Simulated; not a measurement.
HfW30: results and run times by method

The system is a supercell of composition HfW30. A run at the r²SCAN level (31 atoms, 2×2×2 k mesh) finished in 12 s, on 8 threads of an AMD EPYC 9R45 (Zen 5).

Cell: 31 atoms, edges of 9.006 Å, angles of 60°, 16.66 Å³ per atom. Single points with forces, run with an electronic-structure code. Settings: no spin polarisation. Each one ran with 8 threads of an AMD EPYC 9R45 (Zen 5).

Method  Basis                         k mesh  Gap (eV)  Largest force (eV/Å)  Wall time
PBE     PAW (an earlier set), 420 eV  4×4×4   none      0.238                 46 s
r²SCAN  PAW (an earlier set), 500 eV  2×2×2   none      0.086                 12 s

No ratio is drawn from the two times, since the runs differ in settings.

The r²SCAN run was launched with:
    dft run input.yaml --threads 8 --pin off --max-ram 18841MiB --backend cpu --events-out ev --progress --plain --runs-dir out

Times are wall-clock times, each measured once on a shared host, where other jobs can slow it. The times of the program are those of a development build of December 2026. The results hold for the settings shown, and need not be converged.
